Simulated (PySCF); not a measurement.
Timings for C7H15OPSi: mPW1PW91 and PBE0

C7H15OPSi (SMILES CC(C)P1(=O)CC=C([SiH3])C1) has 25 atoms, and is taken here as neutral and with spin multiplicity 1. An NMR calculation at the PBE0/pcSseg-1 level (259 basis functions) took 82 s in PySCF, on 1 thread of an Intel Xeon Platinum 8488C (Sapphire Rapids). Every run below took under five minutes.

Neighbour distances include: P–O 1.50 Å, C–P 1.84 to 1.85 Å, Si–C 1.87 Å, C–C 1.35 to 1.53 Å. NMR calculations, run with PySCF 2.14.0 (with in-house routines). Settings: pcSseg-1 (259 functions); density fitting. Each run used 1 thread of an Intel Xeon Platinum 8488C (Sapphire Rapids).

Method    Mean C shielding (ppm)  Mean H shielding (ppm)  HOMO–LUMO gap (eV)  Wall time  Notes
PBE0      123.4                   28.84                   6.93                82 s       continuum solvent, chloroform
mPW1PW91  122.2                   28.97                   6.72                79 s

No cost ratio is given, since the runs differ in settings.

Times are wall-clock times, each measured once on a shared host, where other jobs can slow it. The results hold for the settings shown, and need not be converged.
